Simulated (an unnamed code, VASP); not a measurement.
Timings for Na2BrF: PBE, G₀W₀@PBE and more

The system is a crystal of composition Na2BrF. A run at the G₀W₀@PBE level (4 atoms, 4×4×4 k mesh) needed 10 min in the unnamed code, on 2 threads of an Arm Neoverse V1.

Cell: 4 atoms, space group R-3m, edges of 6.501 Å, angles of 33.6°, 18.75 Å³ per atom. Single points, computed with the unnamed code. Settings: no spin polarisation.

Method      Basis                                k mesh  Gap (eV)  Pressure (GPa)  Largest force (eV/Å)  Correlation energy (eV/atom)  Wall time  Hardware                                            Notes
PBE         PAW, 420 eV                          6×6×6   3.16      –               –                     –                             3.8 s      4 threads, Arm Neoverse V1                          also bands on a path and Wannier functions
r²SCAN      PAW, 500 eV                          6×6×6   3.81      0.0             0.000                 –                             3.5 s      4 threads, Arm Neoverse N1                          also forces and stress
HSE06       PAW, 420 eV                          4×4×4   4.42      0.8             0.021                 –                             18 s       4 threads, Arm Neoverse N1                          also forces, stress and fields on a grid
RPA@PBE     norm-conserving potentials, 1320 eV  4×4×4   –         –               –                     −10.039                       15 min     1 × NVIDIA H100 + 2 threads, AMD EPYC 7R13 (Zen 3)  response to 237 eV, extrapolated
G₀W₀@HSE06  PAW, 420 eV                          4×4×4   6.59      –               –                     –                             5.7 min    2 threads, Arm Neoverse V1                          282 empty bands; screening to 140 eV; contour deformation
G₀W₀@LDA    PAW, 420 eV                          4×4×4   5.72      –               –                     –                             2.9 min    2 threads, Arm Neoverse V1                          282 empty bands; screening to 140 eV; contour deformation
G₀W₀@PBE    PAW, 420 eV                          4×4×4   6.04      –               –                     –                             10 min     2 threads, Arm Neoverse V1                          518 empty bands; screening to 210 eV; contour deformation

No ratio to PBE is drawn for the higher levels, since the runs differ in hardware and settings. The 6.59 eV of G₀W₀@HSE06 is a quasiparticle gap; its starting point has 4.42 eV.

The cell is the same as above. Single points, run with VASP 6.6.1. Settings: a 4×4×4 k mesh; no spin polarisation.

Method    Basis                                Gap (eV)  Pressure (GPa)  Largest force (eV/Å)  Hardware                                 Notes
PBE       PAW (Br, F, Na_pv), 600 eV           3.15      1.6             0.024                 1 MPI rank, Intel Xeon (Emerald Rapids)  also forces and stress
r²SCAN    PAW (Br, F, Na_pv), 660 eV           3.83      −0.3            0.002                 1 MPI rank, AMD EPYC (Zen 5)             also forces, stress and fields on a grid
HSE06     PAW (Br, F, Na_pv), 520 eV           4.41      0.8             0.025                 1 MPI rank, Intel Xeon                   also forces, stress and fields on a grid
G₀W₀@PBE  PAW (Br_GW, F_GW, Na_sv_GW), 500 eV  5.99      –               –                     1 MPI rank, Intel Xeon (Emerald Rapids)  298 bands; screening to 140 eV; PRECFOCK = Fast

The 5.99 eV of G₀W₀@PBE is a quasiparticle gap; its starting point has 3.16 eV.

The G₀W₀@PBE (unnamed code) run was launched with:
    dft run input.yaml --threads 2 --pin off --max-ram 3686MiB --backend cpu --events-out ev --progress --plain --runs-dir out

Each time is the wall time of a single run on a shared host, where other jobs can slow it. Other jobs may have used the GPU too. The unnamed code was a development build of December 2026, and later builds may differ in speed. Gaps are read on the k mesh, which can miss the band edges. Results belong to these settings; their convergence is not shown here.
